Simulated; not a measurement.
Ti23SbHO48: results and run times by method

The system is a supercell of composition Ti23SbHO48. A run at the HSE06 level (73 atoms, 1×1×1 shifted k mesh) needed 22 s, on one NVIDIA GB200 GPU and 8 threads of an Arm Neoverse V2. Every run below took under a minute.

Cell: 73 atoms, edges of 9.183, 9.183 and 8.817 Å, angles of 90°, 10.18 Å³ per atom. Single points with forces, populations and analysis of states, run with an electronic-structure code. Settings: a 1×1×1 shifted k mesh; no spin polarisation; symmetry off. Hardware for each run: one NVIDIA GB200 GPU and 8 threads of an Arm Neoverse V2.

Method  Basis        Gap (eV)  Largest force (eV/Å)  Wall time
r²SCAN  PAW, 500 eV  0.03      0.718                 4.1 s
HSE06   PAW, 420 eV  0.31      0.808                 22 s

No ratio is drawn from the two times, since the runs differ in settings. At one k point in this cell, the results of HSE06 may be off. The forces show that the atoms are well away from equilibrium.

The HSE06 run was launched with:
    dft run in.yaml --threads 8 --pin off --max-ram 118750MiB --runs-dir r --events-out ev --progress --plain --backend cuda --devices 0, --max-vram 170GiB

Each time is the wall time of a single run on a host shared with other jobs, which makes it rough. Other jobs may have used the GPU too. The program was a development build of December 2026, and later builds may differ in speed. Gaps lie between the cell's highest filled and lowest empty level on the k mesh. The 1×1×1 mesh is coarse, and a denser one would cost more. Results belong to these settings; their convergence is not shown here.
